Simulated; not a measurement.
# The cost of calculations on C5H4BrNO

C5H4BrNO (SMILES C=Cc1cnc(Br)o1) has 12 atoms, and is taken here as neutral and with spin multiplicity 1. A run at the CCSD(T)/def2-SVP level (150 basis functions) took 2.2 min, on 2 threads of an Intel Xeon at 2.5 GHz (Skylake/Cascade Lake).

Neighbour distances include: C–Br 1.86 Å, C–O 1.36 to 1.39 Å, C–N 1.30 to 1.38 Å, C–C 1.35 to 1.44 Å. Single points, computed with an electronic-structure code. Each one ran with 2 threads of an Intel Xeon at 2.5 GHz (Skylake/Cascade Lake).

| Method | Basis | Energy (hartree) | Correlation energy (hartree) | Wall time | Notes |
| --- | --- | --- | --- | --- | --- |
| MP2 | def2-TZVPP (321 functions) | −2894.95393 | −1.49058 | 46 s | 16 frozen orbitals |
| CCSD(T) | def2-SVP (150 functions) | −2894.08357 | −1.30361 | 2.2 min | 16 frozen orbitals |

No ratio is drawn from the two times, since the runs differ in settings.

Another geometry was used too. Neighbour distances include: C–Br 1.85 Å, C–O 1.34 to 1.37 Å, C–N 1.29 to 1.36 Å, C–C 1.33 to 1.44 Å. Single point, run with an electronic-structure code. Settings: def2-SVP (150 functions); no search from other starts. r²SCAN-D4 took 7.2 s on 2 threads of an Intel Xeon at 2.5 GHz (Skylake/Cascade Lake). Result: energy −2896.29361 hartree, HOMO–LUMO gap 3.76 eV.

The CCSD(T)/def2-SVP run was launched with `dft run input.yaml --threads 2 --pin off --max-ram 5220MiB --events-out events.jsonl --progress --plain --runs-dir runs`.

Times are wall-clock times, each measured once on a host shared with other jobs, which makes it rough. The times of the program are those of a development build of December 2026. Unless noted, its times include a search for a lower state from other starts. The results hold for the settings shown, and need not be converged.
